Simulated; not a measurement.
# The cost of calculations on CH2Al2F

CH2Al2F (SMILES [F][Al+][CH2][Al]) has 6 atoms, and is taken here with a charge of +1 and with spin multiplicity 1. A run at the CCSD(T)/def2-TZVP level (148 basis functions) took 40 s, on 1 thread of an AMD EPYC 7R43 (Zen 3).

Neighbour distances: Al–F 1.63 Å, Al–C 1.88 to 2.14 Å, C–H 1.11 Å. Single points, run with an electronic-structure code. Each one ran with 1 thread of an AMD EPYC 7R43 (Zen 3).

| Method | Basis | Energy (hartree) | Correlation energy (hartree) | HOMO–LUMO gap (eV) | Wall time | Notes |
| --- | --- | --- | --- | --- | --- | --- |
| PBE0 | def2-TZVPD (181 functions) | −623.48346 | – | 3.50 | 12 s | also forces |
| CCSD(T) | def2-TZVP (148 functions) | −622.74323 | −0.56895 | – | 40 s | 12 frozen orbitals |

No ratio is drawn from the two times, since the runs differ in settings.

The CCSD(T)/def2-TZVP run was launched with `dft run input.yaml --threads 1 --pin off --max-ram 2610MiB --events-out events.jsonl --progress --plain --runs-dir runs`.

Times are wall-clock times, each measured once on a host shared with other jobs, which makes it rough. The times of the program are those of a development build of December 2026. Unless noted, its times include a search for a lower state from other starts. Results belong to these settings; their convergence is not shown here.
